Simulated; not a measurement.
How long does CCSD(T) take for SiSe2?

SiSe2 has 3 atoms, and is taken here as neutral and with spin multiplicity 5, which need not be its ground state. A run at the CCSD(T)/def2-TZVPP level (138 basis functions) finished in 26 s, on 4 threads of an Arm Neoverse V1, building on an earlier run.

Neighbour distances: Si–Se 2.29 Å. Single points, computed with an electronic-structure code. Settings: unrestricted; no search from other starts. Each one ran with 4 threads of an Arm Neoverse V1.

Method        Basis                       Energy (hartree)  Correlation energy (hartree)  Wall time  Notes
PBE-D4        def2-TZVP (133 functions)   −5091.67597       –                             1.6 s      started from an earlier run
revPBE-D4     def2-TZVP (133 functions)   −5092.09170       –                             1.6 s      started from an earlier run
r²SCAN-D4     def2-TZVP (133 functions)   −5092.48463       –                             4.8 s      started from an earlier run
HF            6-31G (67 functions)        −5087.79207       –                             1.1 s
BHLYP-D4      def2-TZVP (133 functions)   −5092.49839       –                             7.5 s      started from an earlier run
CAM-B3LYP-D4  def2-TZVP (133 functions)   −5092.76507       –                             6.0 s      started from an earlier run
PBE0-D4       def2-TZVP (133 functions)   −5091.84178       –                             5.5 s      started from an earlier run
MP2           def2-TZVP (133 functions)   −5089.13476       −0.55925                      2.9 s      23 frozen orbitals; started from an earlier run
RPA@PBE       def2-TZVP (133 functions)   −5089.43897       −0.93269                      2.4 s      23 frozen orbitals; started from an earlier run
CCSD(T)       def2-TZVPP (138 functions)  −5089.19628       −0.62064                      26 s       23 frozen orbitals; started from an earlier run

No ratio to PBE-D4/def2-TZVP is drawn for the higher levels, because of different settings or a start from an earlier run.

The CCSD(T)/def2-TZVPP run was launched with:
    dft run in.yaml --threads 4 --pin off --events-out ev --progress --plain --max-ram 3916MiB

Each time is the wall time of a single run on a shared host, where other jobs can slow it. The times of the program are those of a development build of December 2026. Results belong to these settings; their convergence is not shown here.
